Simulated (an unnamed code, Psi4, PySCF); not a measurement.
What PBE and CCSD(T) cost for GeH2F

GeH2F (SMILES [F][GeH2]) has 4 atoms, and is taken here as neutral and with spin multiplicity 4, which need not be its ground state. A run at the CCSD(T)/cc-pVTZ level (101 basis functions) finished in 1.7 min in the unnamed code, on 1 thread of an Arm Neoverse V2.

Neighbour distances: Ge–F 1.75 Å, Ge–H 1.55 Å. Single points, computed with the unnamed code. Settings: unrestricted.

Method    Basis                    Energy (hartree)  Correlation energy (hartree)  Wall time  Hardware                   Notes
BLYP      STO-3G (25 functions)    −2152.18227       –                             4.2 s      1 thread, Arm Neoverse V1
PBE       STO-3G (25 functions)    −2151.83116       –                             4.2 s      1 thread, Arm Neoverse V1
r²SCAN    STO-3G (25 functions)    −2152.34962       –                             10 s       1 thread, Arm Neoverse V1
HF        STO-3G (25 functions)    −2150.62367       –                             0.42 s     1 thread, Arm Neoverse V1
B3LYP     STO-3G (25 functions)    −2152.27266       –                             3.3 s      1 thread, Arm Neoverse V1
HSE06     STO-3G (25 functions)    −2151.98708       –                             3.9 s      1 thread, Arm Neoverse V1
ωB97M-V   STO-3G (25 functions)    −2152.34955       –                             46 s       1 thread, Arm Neoverse V1
B2PLYP    STO-3G (25 functions)    −2151.82466       –                             3.6 s      1 thread, Arm Neoverse V1  10 frozen orbitals
MP2       STO-3G (25 functions)    −2150.64911       −0.02544                      0.44 s     1 thread, Arm Neoverse V1  10 frozen orbitals
RPA@PBE   STO-3G (25 functions)    −2150.73168       −0.25774                      6.6 s      1 thread, Arm Neoverse V1  10 frozen orbitals
CCSD(T)   STO-3G (25 functions)    −2150.66623       −0.04256                      0.73 s     1 thread, Arm Neoverse V1  10 frozen orbitals
CCSD(T)   cc-pVTZ (101 functions)  −2176.23192       −0.46559                      1.7 min    1 thread, Arm Neoverse V2  10 frozen orbitals
CCSDT     STO-3G (25 functions)    −2150.66667       −0.04299                      1.8 s      1 thread, Arm Neoverse V1  10 frozen orbitals
CCSDT(Q)  STO-3G (25 functions)    −2150.66668       −0.04301                      2.4 s      1 thread, Arm Neoverse V1  10 frozen orbitals
full CI   STO-3G (25 functions)    −2150.66668       –                             3.0 s      1 thread, Arm Neoverse V1  10 frozen orbitals

No ratio to PBE/STO-3G is drawn for the higher levels, because of different hardware or settings or searches for a lower state. CCSDT(Q)/STO-3G lies 0.45 millihartree below CCSD(T)/STO-3G.

The geometry is the same as above. Single points, computed with PySCF 2.14.0. Settings: STO-3G (25 functions); unrestricted. Each one ran with 1 thread of an AMD EPYC 7R43 (Zen 3).

Method   Energy (hartree)  Correlation energy (hartree)  Dipole (D)  Notes
PBE      −2151.83116       –                             0.54
r²SCAN   −2152.34964       –                             0.44
B3LYP    −2152.27266       –                             0.55
B2PLYP   −2151.82466       –                             –           10 frozen orbitals
MP2      −2150.64911       −0.02544                      –           10 frozen orbitals
CISD     −2150.66487       −0.04119                      –           10 frozen orbitals
CCSD(T)  −2150.66623       −0.04256                      –           10 frozen orbitals
CCSDT    −2150.66667       −0.04299                      –           10 frozen orbitals

CCSDT lies 0.44 millihartree below CCSD(T).

The geometry is the same as above. Single points, computed with Psi4 1.11. Settings: unrestricted.

Method      Basis                    Energy (hartree)  Correlation energy (hartree)  Dipole (D)  Notes
B3LYP       6-31G* (54 functions)    −2177.52169       –                             1.44        Cartesian functions
DSD-PBEP86  cc-pVTZ (101 functions)  −2176.86429       –                             –           10 frozen orbitals
MP3         cc-pVTZ (101 functions)  −2176.19757       −0.43123                      –           10 frozen orbitals

No ratio to B3LYP/6-31G* is drawn for DSD-PBEP86/cc-pVTZ or MP3/cc-pVTZ, since the runs differ in hardware and settings.

The CCSD(T)/cc-pVTZ run was launched with:
    dft run molecule.yaml --threads 1 --pin off --max-ram 2610MiB --events-out events.jsonl --progress --plain --runs-dir runs

Each time is the wall time of a single run on a shared host, where other jobs can slow it. The unnamed code was a development build of December 2026, and later builds may differ in speed. Unless noted, its times include a search for a lower state from other starts. The results hold for the settings shown, and need not be converged.
